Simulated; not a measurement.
The cost of calculations on GaBGeH

GaBGeH has 4 atoms, and is taken here with a charge of +1 and with spin multiplicity 3, which need not be its ground state. A run at the CCSD(T)/def2-QZVPP level (265 basis functions) took 26 s, on one NVIDIA H100 GPU and 1 thread of an AMD EPYC 7R13 (Zen 3). Every run below took under five minutes.

Neighbour distances: Ga–Ge 2.53 Å, B–Ge 1.89 Å, Ga–B 1.99 Å, Ga–H 1.56 Å. Single points, run with an electronic-structure code.

Method            Basis                       Energy (hartree)  Correlation energy (hartree)  Wall time  Hardware                                           Notes
PBE               cc-pVDZ (73 functions)      −4026.20070       –                             10 s       1 thread, AMD EPYC                                 unrestricted
B97M-V            cc-pVDZ (73 functions)      −4026.09465       –                             26 s       1 thread, AMD EPYC                                 unrestricted
r²SCAN            cc-pVDZ (73 functions)      −4026.80219       –                             31 s       1 thread, AMD EPYC                                 unrestricted
HF                cc-pVDZ (73 functions)      −4023.45139       –                             13 s       1 thread, AMD EPYC                                 unrestricted
B3LYP             cc-pVDZ (73 functions)      −4026.93914       –                             10 s       1 thread, AMD EPYC                                 unrestricted
PBE0              cc-pVDZ (73 functions)      −4026.29423       –                             12 s       1 thread, AMD EPYC                                 unrestricted
ωB97M-V           cc-pVDZ (73 functions)      −4026.61167       –                             33 s       1 thread, AMD EPYC                                 unrestricted
B2PLYP            cc-pVDZ (73 functions)      −4025.97794       –                             17 s       1 thread, AMD EPYC                                 29 frozen orbitals; unrestricted
MP2               6-31G (69 functions)        −4022.94000       −0.11249                      17 s       1 thread, AMD EPYC                                 29 frozen orbitals; unrestricted; density fitting; also forces
RPA@PBE           cc-pVDZ (73 functions)      −4023.74924       −0.34398                      15 s       1 thread, AMD EPYC                                 29 frozen orbitals; unrestricted
SC-NEVPT2(10,10)  cc-pVDZ (73 functions)      −4023.63129       –                             52 s       1 thread, AMD EPYC                                 frozen core; restricted open-shell
CCSD(T)           cc-pVDZ (73 functions)      −4023.66480       −0.21341                      52 s       1 thread, AMD EPYC                                 29 frozen orbitals; unrestricted
CCSD(T)           def2-QZVPP (265 functions)  −4023.86194       −0.25803                      26 s       1 × NVIDIA H100 + 1 thread, AMD EPYC 7R13 (Zen 3)  29 frozen orbitals; unrestricted
BCCD(T)           cc-pVDZ (73 functions)      −4023.66529       −0.21390                      52 s       1 thread, AMD EPYC                                 29 frozen orbitals; unrestricted
CCSDT(Q)          cc-pVDZ (73 functions)      −4023.66805       −0.21664                      2.0 min    1 thread, AMD EPYC                                 29 frozen orbitals; unrestricted

No ratio to PBE/cc-pVDZ is drawn for the higher levels, because of different hardware or settings or searches for a lower state. ⟨S²⟩ of the unrestricted determinant reaches 2.17, against 2.00 for a pure spin state. CCSDT(Q)/cc-pVDZ lies 3.25 millihartree below CCSD(T)/cc-pVDZ. The T1 diagnostic reaches 0.061, so coupled cluster is less dependable here than usual.

The CCSD(T)/def2-QZVPP run was launched with:
    dft run in.yaml --threads 1 --pin off --events-out ev --progress --plain --max-ram 16896MiB --backend cuda --devices 0, --max-vram 18GiB

Each time is the wall time of a single run on a shared host, where other jobs can slow it. Other jobs may have used the GPU too. The times of the program are those of a development build of December 2026. Unless noted, its times include a search for a lower state from other starts. Results belong to these settings; their convergence is not shown here.
